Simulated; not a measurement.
# How long does ωB97M-V take for CH8AlBSi?

CH8AlBSi (SMILES C[BH][AlH][SiH3]) has 12 atoms, and is taken here as neutral and with spin multiplicity 3, which need not be its ground state. A run at the ωB97M-V/x2c-TZVPPall level (258 basis functions) needed 3.1 min, on 2 threads of an AMD EPYC 7571.

Neighbour distances include: Al–Si 2.47 Å, Al–B 2.12 Å, B–C 1.56 Å, Si–H 1.49 Å. Single point, run with an electronic-structure code. Settings: def2-SVP (104 functions); unrestricted. PBEsol took 47 s on 2 threads of an AMD EPYC 7571. Result: energy −597.55274 hartree.

Another geometry was used too. Neighbour distances include: Al–Si 2.59 Å, Al–B 2.23 Å, B–C 1.64 Å, Si–H 1.57 Å. The geometry need not be a minimum. Single point, run with an electronic-structure code. Settings: x2c-TZVPPall (258 functions); unrestricted. ωB97M-V took 3.1 min on 2 threads of an AMD EPYC 7571. Result: energy −600.50470 hartree.

The ωB97M-V/x2c-TZVPPall run was launched with `dft run in.yaml --threads 2 --pin off --events-out ev --progress --plain --max-ram 4352MiB`.

Times are wall-clock times, each measured once on a host shared with other jobs, which makes it rough. The program was a development build of December 2026, and later builds may differ in speed. Unless noted, its times include a search for a lower state from other starts. The results hold for the settings shown, and need not be converged.
